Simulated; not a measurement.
# What PBE and PBE0 cost for C6H12F3NO2

C6H12F3NO2 has 24 atoms, and is taken here with a charge of +1 and with spin multiplicity 2. A run at the PBE0-D4/def2-TZVP level (444 basis functions) needed 3.8 min, on 6 threads of an Arm Neoverse N1. Every run below took under ten minutes.

Neighbour distances include: C–F 1.33 to 1.34 Å, C–O 1.24 to 1.25 Å, C–N 1.48 to 1.49 Å, C–C 1.55 Å. No bond of normal length joins C4H12N and C2F3O2, which come within 1.85 Å. Single points, computed with an electronic-structure code. Settings: unrestricted. Hardware for each run: 6 threads of an Arm Neoverse N1.

| Method | Basis | Energy (hartree) | Wall time | Notes |
| --- | --- | --- | --- | --- |
| PBE-D4 | def2-TZVP (444 functions) | −739.78576 | 25 s | no search from other starts; started from an earlier run |
| HSE06 | aug-cc-pVDZ (384 functions) | −739.53669 | 7.1 min | also forces |
| PBE0-D4 | def2-TZVP (444 functions) | −739.79198 | 3.8 min | no search from other starts |
| r²SCANh-D4 | def2-TZVP (444 functions) | −740.17341 | 5.1 min | no search from other starts; started from an earlier run |

No ratio to PBE-D4/def2-TZVP is drawn for HSE06/aug-cc-pVDZ, PBE0-D4/def2-TZVP or r²SCANh-D4/def2-TZVP, because of different settings or a start from an earlier run.

The PBE0-D4/def2-TZVP run was launched with `dft run in.yaml --threads 6 --pin off --events-out ev --progress --plain --max-ram 7833MiB`.

Each time is the wall time of a single run on a shared host, where other jobs can slow it. The times of the program are those of a development build of December 2026. Unless noted, its times include a search for a lower state from other starts. Results belong to these settings; their convergence is not shown here.
